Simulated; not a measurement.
# C2H8FSi2: results and run times by method

C2H8FSi2 (SMILES [CH2+]C[SiH2][SiH2]F) has 13 atoms, and is taken here with a charge of +1 and with spin multiplicity 1. A run at the r²SCAN-D4/def2-SVP level (118 basis functions) needed 2.4 s, on 2 threads of an Arm Neoverse V1. Every run below took under ten seconds.

Neighbour distances include: Si–Si 2.37 Å, Si–F 1.59 Å, Si–C 2.31 Å, C–C 1.35 Å. Single points, run with an electronic-structure code. Each run used 2 threads of an Arm Neoverse V1.

| Method | Basis | Energy (hartree) | Wall time | Notes |
| --- | --- | --- | --- | --- |
| r²SCAN-D4 | def2-SVP (118 functions) | −759.10981 | 2.4 s | no search from other starts |
| HF | STO-3G (41 functions) | −748.49717 | 0.20 s |  |

No cost ratio is given, since the runs differ in settings.

The r²SCAN-D4/def2-SVP run was launched with `dft run input.yaml --threads 2 --pin off --max-ram 4350MiB --events-out events.jsonl --progress --plain --runs-dir runs`.

Each time is the wall time of a single run on a host shared with other jobs, which makes it rough. The times of the program are those of a development build of December 2026. Unless noted, its times include a search for a lower state from other starts. The results hold for the settings shown, and need not be converged.
